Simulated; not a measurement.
# What r²SCAN and CCSD(T) cost for CHBF

CHBF (SMILES B=[C+]F) has 4 atoms, and is taken here with a charge of +1 and with spin multiplicity 3, which need not be its ground state. A run at the CCSD(T)/def2-TZVPP level (107 basis functions) finished in 7.2 s, on 1 thread of an Arm Neoverse V2. Every run below took under ten seconds.

Neighbour distances: C–F 1.22 Å, B–C 1.42 Å, B–H 1.19 Å. Single point, run with an electronic-structure code. Settings: def2-TZVPP (107 functions); unrestricted. CCSD(T) (3 frozen orbitals) took 7.2 s on 1 thread of an Arm Neoverse V2. Result: energy −162.66200 hartree, correlation energy −0.45541 hartree.

Another geometry was used too. Neighbour distances: C–F 1.23 Å, B–C 1.40 Å, B–H 1.16 Å. Single point, run with an electronic-structure code. Settings: def2-SVP (47 functions); unrestricted; no search from other starts. r²SCAN-D4 took 1.8 s on 1 thread of an Intel Xeon at 2.5 GHz (Skylake/Cascade Lake). Result: energy −162.69671 hartree.

The CCSD(T)/def2-TZVPP run was launched with `dft run input.yaml --threads 1 --pin off --max-ram 2610MiB --events-out events.jsonl --progress --plain --runs-dir runs`.

Times are wall-clock times, each measured once on a host shared with other jobs, which makes it rough. The times of the program are those of a development build of December 2026. Unless noted, its times include a search for a lower state from other starts. The results hold for the settings shown, and need not be converged.
